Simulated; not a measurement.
# What r²SCAN and PBE0 cost for CH5F2NO2W

CH5F2NO2W (SMILES C[N]=[W]([OH])([OH])([F])[F]) has 12 atoms, and is taken here as neutral and with spin multiplicity 3, which need not be its ground state. A run at the PBE0/def2-SVPD level (207 basis functions) took 59 s, on 2 threads of an Arm Neoverse V2. Every run below took under a minute.

Neighbour distances include: W–F 1.89 to 1.91 Å, W–O 1.88 to 1.90 Å, W–N 1.71 Å, C–N 1.41 Å. Single point, run with an electronic-structure code. Settings: def2-SVPD (207 functions); unrestricted; core potential. PBE0 took 59 s on 2 threads of an Arm Neoverse V2. Result: energy −512.37704 hartree.

Another geometry was used too. Neighbour distances include: W–F 1.92 Å, W–O 1.87 to 1.88 Å, W–N 1.79 Å, C–N 1.43 Å. Single point, computed with an electronic-structure code. Settings: def2-SVP (141 functions); unrestricted; no search from other starts; core potential. r²SCAN-D4 took 15 s on 2 threads of an Arm Neoverse V2. Result: energy −512.64468 hartree.

The PBE0/def2-SVPD run was launched with `dft run input.yaml --threads 2 --pin off --max-ram 6090MiB --events-out events.jsonl --progress --plain --runs-dir runs`.

Each time is the wall time of a single run on a host shared with other jobs, which makes it rough. The times of the program are those of a development build of December 2026. Unless noted, its times include a search for a lower state from other starts. Results belong to these settings; their convergence is not shown here.
